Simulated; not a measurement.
# What HF and r²SCAN cost for C2H5AlBBr

C2H5AlBBr (SMILES B[C](=C)[AlH][Br]) has 10 atoms, and is taken here as neutral and with spin multiplicity 1. A run at the r²SCAN-D4/def2-SVP level (117 basis functions) took 2.8 s, on 2 threads of an Arm Neoverse V1. Every run below took under ten seconds.

Neighbour distances include: Al–Br 2.26 Å, Al–C 2.00 Å, C–C 1.34 Å, B–C 1.51 Å. Single points, run with an electronic-structure code. Hardware for each run: 2 threads of an Arm Neoverse V1.
- r²SCAN-D4 (def2-SVP, 117 functions; no search from other starts): 2.8 s; energy −2920.10087 hartree
- HF (STO-3G, 47 functions): 0.27 s; energy −2885.79616 hartree

No cost ratio is given, since the runs differ in settings.

The r²SCAN-D4/def2-SVP run was launched with `dft run input.yaml --threads 2 --pin off --max-ram 4350MiB --events-out events.jsonl --progress --plain --runs-dir runs`.

Times are wall-clock times, each measured once on a host shared with other jobs, which makes it rough. The program was a development build of December 2026, and later builds may differ in speed. Unless noted, its times include a search for a lower state from other starts. Results belong to these settings; their convergence is not shown here.
